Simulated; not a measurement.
# BGeH4F: results and run times by method

BGeH4F (SMILES BF.[GeH2]) has 7 atoms, and is taken here as neutral and with spin multiplicity 1. A run at the CCSD(T)/def2-TZVP level (134 basis functions) needed 39 s, on 1 thread of an Intel Xeon at 2.5 GHz (Skylake/Cascade Lake).

Neighbour distances: B–F 1.32 Å, Ge–H 1.59 Å, B–H 1.20 Å. No bond of normal length joins GeH2 and BH2F, which come within 1.98 Å. Single points, computed with an electronic-structure code. Settings: def2-TZVP (134 functions). Hardware for each run: 1 thread of an Intel Xeon at 2.5 GHz (Skylake/Cascade Lake).

| Method | Energy (hartree) | Correlation energy (hartree) | Wall time | Notes |
| --- | --- | --- | --- | --- |
| PBE | −2203.65121 | – | 3.3 s |  |
| B97M-V | −2203.69959 | – | 14 s |  |
| HF | −2201.85003 | – | 2.9 s |  |
| B3LYP-D4 | −2204.18546 | – | 5.4 s |  |
| CAM-B3LYP-D3(BJ)-ATM | −2204.20169 | – | 7.2 s |  |
| ωB97M-V | −2203.95114 | – | 17 s |  |
| B2PLYP | −2203.66375 | – | 12 s | 11 frozen orbitals |
| CCSD(T) | −2202.48534 | −0.63529 | 39 s | 11 frozen orbitals |

With matching settings and hardware, B97M-V took about 4.3 times as long as PBE, ωB97M-V about 5.0 times and B2PLYP about 3.5 times. No ratio to PBE is drawn for CCSD(T), since the runs differ in settings.

The CCSD(T) run was launched with `dft run in.yaml --threads 1 --pin off --max-ram 2610MiB --events-out events.jsonl --progress --plain --runs-dir runs`.

Each time is the wall time of a single run on a host shared with other jobs, which makes it rough. The program was a development build of December 2026, and later builds may differ in speed. Unless noted, its times include a search for a lower state from other starts. The results hold for the settings shown, and need not be converged.
